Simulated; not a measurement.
# B2PH5F2 at 2 levels of theory: results, times and hardware

B2PH5F2 (SMILES FB[BH2-][PH2+]F) has 10 atoms, and is taken here as neutral and with spin multiplicity 1. A run at the r²SCAN-D4/def2-SVP level (99 basis functions) took 2.8 s, on 2 threads of an AMD EPYC (Zen 3).

Neighbour distances include: P–F 1.62 Å, B–P 1.90 Å, B–F 1.34 Å, B–B 1.68 Å. Single points, computed with an electronic-structure code. Hardware for each run: 2 threads of an AMD EPYC (Zen 3).
- r²SCAN-D4 (def2-SVP, 99 functions; no search from other starts): 2.8 s; energy −593.32913 hartree
- HF (STO-3G, 34 functions): 0.47 s; energy −584.65073 hartree

No ratio is drawn from the two times, since the runs differ in settings.

The r²SCAN-D4/def2-SVP run was launched with `dft run input.yaml --threads 2 --pin off --max-ram 4350MiB --events-out events.jsonl --progress --plain --runs-dir runs`.

Times are wall-clock times, each measured once on a host shared with other jobs, which makes it rough. The program was a development build of December 2026, and later builds may differ in speed. Unless noted, its times include a search for a lower state from other starts. Results belong to these settings; their convergence is not shown here.
